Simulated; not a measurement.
# How long does CCSD(T) take for C6H3FN2?

C6H3FN2 (SMILES N#Cc1ccnc(F)c1) has 12 atoms, and is taken here as neutral and with spin multiplicity 1. A run at the CCSD(T)/def2-SVP level (141 basis functions) finished in 41 s, on 2 threads of an Intel Xeon Platinum 8488C (Sapphire Rapids).

Neighbour distances: C–F 1.32 Å, C–N 1.16 to 1.33 Å, C–C 1.39 to 1.43 Å, C–H 1.09 Å. Single points, run with an electronic-structure code. Each run used 2 threads of an Intel Xeon Platinum 8488C (Sapphire Rapids).

| Method | Basis | Energy (hartree) | Correlation energy (hartree) | Wall time | Notes |
| --- | --- | --- | --- | --- | --- |
| MP2 | def2-TZVPP (321 functions) | −438.98853 | −1.54261 | 17 s | 9 frozen orbitals |
| CCSD(T) | def2-SVP (141 functions) | −438.27211 | −1.33238 | 41 s | 9 frozen orbitals |

No ratio is drawn from the two times, since the runs differ in settings.

Another geometry was used too. Neighbour distances: C–F 1.33 Å, C–N 1.14 to 1.32 Å, C–C 1.38 to 1.42 Å, C–H 1.08 Å. Single point, computed with an electronic-structure code. Settings: def2-SVP (141 functions); no search from other starts. r²SCAN-D4 took 2.6 s on 2 threads of an Intel Xeon Platinum 8488C (Sapphire Rapids). Result: energy −439.20557 hartree, HOMO–LUMO gap 4.28 eV.

The CCSD(T)/def2-SVP run was launched with `dft run input.yaml --threads 2 --pin off --max-ram 5220MiB --events-out events.jsonl --progress --plain --runs-dir runs`.

Times are wall-clock times, each measured once on a host shared with other jobs, which makes it rough. The times of the program are those of a development build of December 2026. Unless noted, its times include a search for a lower state from other starts. The results hold for the settings shown, and need not be converged.
